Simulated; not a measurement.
The cost of calculations on TiSiNH4F3

TiSiNH4F3 has 10 atoms, and is taken here with a charge of −1 and with spin multiplicity 2. A run at the PBE0-D4/def2-TZVPD level (284 basis functions) finished in 53 s, on 4 threads of an Arm Neoverse V2. Every run below took under a minute.

Neighbour distances include: Ti–Si 3.21 Å, Ti–F 1.74 Å, Ti–N 1.85 Å, Si–N 1.76 Å. Single points, run with an electronic-structure code. Settings: def2-TZVPD (284 functions); unrestricted; no search from other starts. Hardware for each run: 4 threads of an Arm Neoverse V2.

Method     Energy (hartree)  Wall time  Notes
PBE-D4     −1495.41132       20 s       started from an earlier run
r²SCAN-D4  −1495.91743       18 s       started from an earlier run
PBE0-D4    −1495.44503       53 s

No ratio to PBE-D4 is drawn for r²SCAN-D4 or PBE0-D4, because of different settings or a start from an earlier run. The highest filled level lies above zero in at least one run, where the extra charge is then held only by the finite basis.

The PBE0-D4 run was launched with:
    dft run in.yaml --threads 4 --pin off --events-out ev --progress --plain --max-ram 4787MiB

Times are wall-clock times, each measured once on a host shared with other jobs, which makes it rough. The program was a development build of December 2026, and later builds may differ in speed. The results hold for the settings shown, and need not be converged.
